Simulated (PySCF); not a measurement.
# How long does PBE0 take for C18H15PS?

C18H15PS (SMILES S=P(c1ccccc1)(c1ccccc1)c1ccccc1) has 35 atoms, and is taken here as neutral and with spin multiplicity 1. An NMR calculation at the PBE0/pcSseg-2 level (944 basis functions) took 2.6 min in PySCF, on 4 threads of an Arm Neoverse V2.

Neighbour distances: P–S 1.96 Å, C–P 1.83 Å, C–C 1.39 to 1.40 Å, C–H 1.09 Å. NMR calculations, run with PySCF 2.14.0 (with in-house routines). Settings: pcSseg-2 (944 functions); density fitting. Hardware for each run: 4 threads of an Arm Neoverse V2.

| Method | Mean C shielding (ppm) | Mean H shielding (ppm) | HOMO–LUMO gap (eV) | Wall time |
| --- | --- | --- | --- | --- |
| KT3 | 52.2 | 23.85 | 3.43 | 74 s |
| PBE0 | 42.9 | 23.44 | 5.26 | 2.6 min |

No cost ratio is given, since the runs differ in settings.

Times are wall-clock times, each measured once on a host shared with other jobs, which makes it rough. Results belong to these settings; their convergence is not shown here.
